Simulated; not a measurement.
# The cost of calculations on CH3F3SSi

CH3F3SSi has 9 atoms, and is taken here as neutral and with spin multiplicity 3, which need not be its ground state. A run at the ωB97/cc-pVDZ level (107 basis functions) finished in 14 s, on 4 threads of an Arm Neoverse V2.

Neighbour distances: Si–S 2.63 Å, Si–F 1.98 Å, S–H 1.68 Å. No bond of normal length joins its 5 pieces, which come within 1.37 Å. The geometry need not be a minimum. Single points, computed with an electronic-structure code. Settings: unrestricted. Each one ran with 4 threads of an Arm Neoverse V2.

| Method | Basis | Energy (hartree) | Wall time |
| --- | --- | --- | --- |
| revPBE | def2-TZVPP (250 functions) | −1026.85344 | 19 s |
| ωB97 | cc-pVDZ (107 functions) | −1026.80865 | 14 s |

No ratio is drawn from the two times, since the runs differ in settings.

The ωB97/cc-pVDZ run was launched with `dft run in.yaml --threads 4 --pin off --events-out ev --progress --plain --max-ram 10444MiB`.

Times are wall-clock times, each measured once on a host shared with other jobs, which makes it rough. The program was a development build of December 2026, and later builds may differ in speed. Unless noted, its times include a search for a lower state from other starts. The results hold for the settings shown, and need not be converged.
